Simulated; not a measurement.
Timings for MgInH2F: r²SCAN, CCSD(T) and more

MgInH2F (SMILES [F][Mg][InH2]) has 5 atoms, and is taken here as neutral and with spin multiplicity 1. A run at the CCSD(T)/def2-TZVPP level (141 basis functions) needed 36 s, on 2 threads of an Arm Neoverse V1.

Neighbour distances: Mg–In 2.76 Å, Mg–F 1.76 Å, In–H 1.75 Å. Single points, computed with an electronic-structure code. Settings: core potential. Hardware for each run: 2 threads of an Arm Neoverse V1.

Method   Basis                       Energy (hartree)  Correlation energy (hartree)  HOMO–LUMO gap (eV)  Dipole (D)  Wall time  Notes
PBE0     def2-TZVPD (149 functions)  −491.15082        –                             4.33                1.51        3.6 s      also forces
CCSD(T)  def2-TZVPP (141 functions)  −490.29385        −0.77360                      –                   –           36 s       6 frozen orbitals

No cost ratio is given, since the runs differ in settings.

Another geometry was used too. Neighbour distances: Mg–In 2.67 Å, Mg–F 1.77 Å, In–H 1.85 to 1.86 Å. Single point, computed with an electronic-structure code. Settings: def2-SVP (68 functions); no search from other starts; core potential. r²SCAN-D4 took 1.3 s on 2 threads of an Arm Neoverse V1. Result: energy −491.11658 hartree.

The CCSD(T)/def2-TZVPP run was launched with:
    dft run input.yaml --threads 2 --pin off --max-ram 4350MiB --events-out events.jsonl --progress --plain --runs-dir runs

Each time is the wall time of a single run on a host shared with other jobs, which makes it rough. The program was a development build of December 2026, and later builds may differ in speed. Unless noted, its times include a search for a lower state from other starts. Results belong to these settings; their convergence is not shown here.
